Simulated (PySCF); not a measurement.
# The cost of calculations on LaN3H9

LaN3H9 has 13 atoms, and is taken here with a charge of +3 and with spin multiplicity 1. A run at the TPSSh level (119 basis functions) took 16 s in PySCF, on 2 threads of an Arm Neoverse V1, building on an earlier run.

Neighbour distances: La–N 2.58 Å, N–H 1.04 Å. Single points with forces, computed with PySCF 2.14.0. Settings: La def2-SVP with ECP46, N def2-SVP, H def2-SVP (119 functions); density fitting; started from an earlier run. Hardware for each run: 2 threads of an Arm Neoverse V1.
- revPBE: 13 s; energy −200.13361 hartree, HOMO–LUMO gap 5.41 eV
- M06-L: 17 s; energy −200.12976 hartree, HOMO–LUMO gap 6.28 eV
- TPSS: 18 s; energy −200.17445 hartree, HOMO–LUMO gap 5.70 eV
- TPSSh: 16 s; energy −200.15239 hartree, HOMO–LUMO gap 6.62 eV

No ratio to revPBE is drawn for M06-L, TPSS or TPSSh, because of a start from an earlier run.

The TPSSh run was launched with `OMP_NUM_THREADS=2 python run.py`.

Times are wall-clock times, each measured once on a host shared with other jobs, which makes it rough. The results hold for the settings shown, and need not be converged.
